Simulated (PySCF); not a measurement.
# C5H7ClFO: results and run times by method

C5H7ClFO (SMILES [O-]C(=CCF)CCCl) has 15 atoms, and is taken here with a charge of −1 and with spin multiplicity 1. An NMR calculation at the PBE0/pcSseg-1 level (178 basis functions) needed 17 s in PySCF, on 1 thread of an Arm Neoverse V2. Every run below took under a minute.

Neighbour distances include: C–Cl 1.82 Å, C–F 1.45 Å, C–O 1.26 Å, C–C 1.40 to 1.54 Å. NMR calculation, run with PySCF 2.14.0 (with in-house routines). Settings: pcSseg-1 (178 functions); density fitting. PBE0 took 17 s on 1 thread of an Arm Neoverse V2. Result: mean C shielding 94.8 ppm, mean H shielding 27.71 ppm, HOMO–LUMO gap 4.98 eV.

The geometry is the same as above. Single point, computed with PySCF 2.14.0 (with in-house routines). Settings: ma-def2-SVP (183 functions); density fitting; continuum solvent, cyclohexane. ωB97X-D3(BJ) took 10 s on 1 thread of an Arm Neoverse V2. Result: energy −829.82222 hartree, HOMO–LUMO gap 8.76 eV.

Times are wall-clock times, each measured once on a shared host, where other jobs can slow it. Results belong to these settings; their convergence is not shown here.
